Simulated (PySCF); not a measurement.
# Timings for C5H14As2: PBE0 and B3LYP

C5H14As2 (SMILES CC(C)C([AsH2])C[AsH2]) has 21 atoms, and is taken here as neutral and with spin multiplicity 1. An NMR calculation at the B3LYP/pcSseg-1 level (237 basis functions) needed 2.3 min in PySCF, on 1 thread of an AMD EPYC. Every run below took under five minutes.

Neighbour distances: C–As 2.00 to 2.01 Å, C–C 1.52 to 1.54 Å, As–H 1.53 Å, C–H 1.10 to 1.11 Å. NMR calculations, run with PySCF 2.14.0 (with in-house routines). Settings: pcSseg-1 (237 functions); density fitting. Each one ran with 1 thread of an AMD EPYC.

| Method | Mean C shielding (ppm) | Mean H shielding (ppm) | HOMO–LUMO gap (eV) | Wall time | Notes |
| --- | --- | --- | --- | --- | --- |
| B3LYP | 151.0 | 29.58 | 6.64 | 2.3 min |  |
| PBE0 | 157.7 | 29.40 | 7.20 | 2.4 min | continuum solvent, water |

No cost ratio is given, since the runs differ in settings.

Each time is the wall time of a single run on a shared host, where other jobs can slow it. Results belong to these settings; their convergence is not shown here.
